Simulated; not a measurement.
# What PBE and MP2 cost for C6H18P2Pd

C6H18P2Pd has 27 atoms, and is taken here as neutral and with spin multiplicity 1. A run at the MP2/def2-SVP level (241 basis functions) finished in 12 s, on 6 threads of an Intel Xeon at 2.5 GHz, building on an earlier run. Every run below took under a minute.

Neighbour distances include: Pd–P 2.32 Å, C–P 1.83 to 1.86 Å, C–C 1.53 Å, Pd–H 1.59 Å. Single points, run with an electronic-structure code. Settings: no search from other starts. Hardware for each run: 6 threads of an Intel Xeon at 2.5 GHz.

| Method | Basis | Energy (hartree) | Correlation energy (hartree) | HOMO–LUMO gap (eV) | Dipole (D) | Wall time | Notes |
| --- | --- | --- | --- | --- | --- | --- | --- |
| PBE-D4 | def2-SVP (241 functions) | −1049.12075 | – | 3.66 | – | 6.5 s | core potential; started from an earlier run |
| r²SCAN-D4 | def2-TZVP (408 functions) | −1050.13179 | – | 3.98 | 6.64 | 26 s | core potential; started from an earlier run; also forces |
| HF | STO-3G (93 functions) | −5798.09373 | – | 10.65 | – | 2.0 s |  |
| HSE06-D4 | def2-TZVP (408 functions) | −1049.69546 | – | 4.78 | – | 27 s | core potential; started from an earlier run |
| PBE0-D4 | def2-SVP (241 functions) | −1049.19705 | – | 5.58 | – | 9.5 s | core potential; started from an earlier run |
| ωB97M-V | def2-mTZVP (245 functions) | −1049.93197 | – | – | 6.92 | 41 s | core potential; also forces |
| MP2 | def2-SVP (241 functions) | −1047.36780 | −1.59423 | – | – | 12 s | 16 frozen orbitals; core potential; started from an earlier run |

No ratio to PBE-D4/def2-SVP is drawn for the higher levels, because of different settings or a start from an earlier run.

The MP2/def2-SVP run was launched with `dft run in.yaml --threads 6 --pin off --events-out ev --progress --plain --max-ram 7833MiB`.

Times are wall-clock times, each measured once on a host shared with other jobs, which makes it rough. The times of the program are those of a development build of December 2026. Results belong to these settings; their convergence is not shown here.
